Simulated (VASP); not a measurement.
The cost of calculations on CoF6

The system is a supercell of composition CoF6. A run at the r²SCAN level (7 atoms, 4×5×4 shifted k mesh) finished in 11 min in VASP, with 1 MPI rank on an Intel Xeon.

Cell: 7 atoms, edges of 5.578, 5.732 and 5.592 Å, angles of 60.4°, 62.6° and 59.9°, 18.45 Å³ per atom. Single point with forces, stress, populations and fields on a grid, computed with VASP 6.6.1. Settings: plane waves to 520 eV with PAW (Co, F); a 4×4×4 shifted k mesh; spin-polarised. PBE+U (U = 6.32 eV on Co) took 12 min with 1 MPI rank on an Intel Xeon Platinum 8259CL (Cascade Lake). Result: gap 0.16 eV, pressure −2.8 GPa, largest force 0.638 eV/Å, net moment 3.32 μB.

The forces show that the atoms are well away from equilibrium.

Another structure of this composition: 7 atoms, edges of 5.029, 5.058 and 5.515 Å, angles of 117.6°, 90.2° and 118.4°, 14.97 Å³ per atom. Single point with forces, stress and fields on a grid, run with VASP 6.6.1. Settings: plane waves to 580 eV with PAW (Co, F); a 4×5×4 shifted k mesh; no spin polarisation. r²SCAN took 11 min with 1 MPI rank on an Intel Xeon. Result: no gap, pressure −19.8 GPa, largest force 3.035 eV/Å.

The forces show that the atoms are well away from equilibrium. The time of r²SCAN includes a first step with PBE, which took 3.4 min.

Each step of the r²SCAN run was launched with:
    mpirun -np 1 vasp_std > vasp.out

Each time is the wall time of a single run on a host shared with other jobs, which makes it rough. Gaps lie between the cell's highest filled and lowest empty level on the k mesh. The results hold for the settings shown, and need not be converged.
